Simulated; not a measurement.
# PbSO3: results and run times by method

The system is a crystal of composition PbSO3. A relaxation of cell and atoms at the r²SCAN+rVV10 level (5 atoms, 8×8×8 k mesh) took 2.0 min, on 2 threads of an Arm Neoverse V1. Every run below took under five minutes.

Starting cell: 5 atoms, space group R3m, edges of 7.757 Å, angles of 25°, 14.69 Å³ per atom. Relaxation of cell and atoms, run with an electronic-structure code. Settings: plane waves to 500 eV with PAW; an 8×8×8 k mesh; no spin polarisation. r²SCAN+rVV10 took 2.0 min on 2 threads of an Arm Neoverse V1. Result: relaxed volume 14.02 Å³/atom, gap 0.35 eV.

Starting cell: 5 atoms, space group R3m, edges of 4.713 Å, angles of 90.7°, 20.93 Å³ per atom. Relaxation of cell and atoms, computed with an electronic-structure code. Settings: plane waves to 420 eV with PAW; a 6×6×6 k mesh; no spin polarisation. PBE took 2.3 min on 1 thread of an Intel Xeon Platinum 8488C (Sapphire Rapids). Result: relaxed volume 22.96 Å³/atom, gap 3.83 eV.

The r²SCAN+rVV10 run was launched with `dft run input.yaml --threads 2 --pin off --max-ram 2211MiB --backend cpu --events-out ev --progress --plain --runs-dir out`.

Times are wall-clock times, each measured once on a shared host, where other jobs can slow it. The program was a development build of December 2026, and later builds may differ in speed. Gaps are read on the k mesh, which can miss the band edges. Results belong to these settings; their convergence is not shown here.
